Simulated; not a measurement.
# Timings for CaNi2P2: PBE and r²SCAN

The system is a crystal of composition CaNi2P2. A relaxation of cell and atoms at the r²SCAN level (5 atoms, 14×14×14 k mesh) finished in 6.0 min, on 1 thread of an Arm Neoverse V1.

Starting cell: 5 atoms, space group I4/mmm, edges of 5.407 Å, angles of 137.8°, 137.8° and 61.1°, 14.08 Å³ per atom. Relaxations of cell and atoms, run with an electronic-structure code. Settings: a 14×14×14 k mesh; no spin polarisation.
- PBE (plane waves to 420 eV with PAW): 1.9 min on 1 thread of an Arm Neoverse V2; relaxed volume 14.39 Å³/atom, no gap
- r²SCAN (plane waves to 500 eV with PAW): 6.0 min on 1 thread of an Arm Neoverse V1; relaxed volume 14.09 Å³/atom, no gap

No cost ratio is given, since the runs differ in hardware and settings.

The r²SCAN run was launched with `dft run input.yaml --threads 1 --pin off --max-ram 2560MiB --backend cpu --events-out ev --progress --plain --runs-dir out`.

Times are wall-clock times, each measured once on a shared host, where other jobs can slow it. The program was a development build of December 2026, and later builds may differ in speed. Results belong to these settings; their convergence is not shown here.
